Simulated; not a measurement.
# C16H48Si7 at 2 levels of theory: results, times and hardware

C16H48Si7 has 71 atoms, and is taken here with a charge of +1 and with spin multiplicity 2. A run at the PBE0-D4/def2-SVP level (590 basis functions) finished in 11 s, on one NVIDIA H100 GPU and 2 threads of an AMD EPYC 7R13 (Zen 3). Every run below took under a minute.

Neighbour distances: Si–Si 2.36 to 2.37 Å, Si–C 1.90 to 1.91 Å, C–H 1.11 Å. Single points, computed with an electronic-structure code. Settings: def2-SVP (590 functions); unrestricted; no search from other starts; density fitting. Each run used one NVIDIA H100 GPU and 2 threads of an AMD EPYC 7R13 (Zen 3).
- PBE-D4 (started from an earlier run): 10 s; energy −2662.01441 hartree
- PBE0-D4: 11 s; energy −2662.35655 hartree

No ratio is drawn from the two times, since the runs differ in settings.

The PBE0-D4 run was launched with `dft run in.yaml --threads 2 --pin off --events-out ev --progress --plain --max-ram 32768MiB --backend cuda --devices 0, --max-vram 18GiB`.

Each time is the wall time of a single run on a shared host, where other jobs can slow it. Other jobs may have used the GPU too. The times of the program are those of a development build of December 2026. The results hold for the settings shown, and need not be converged.
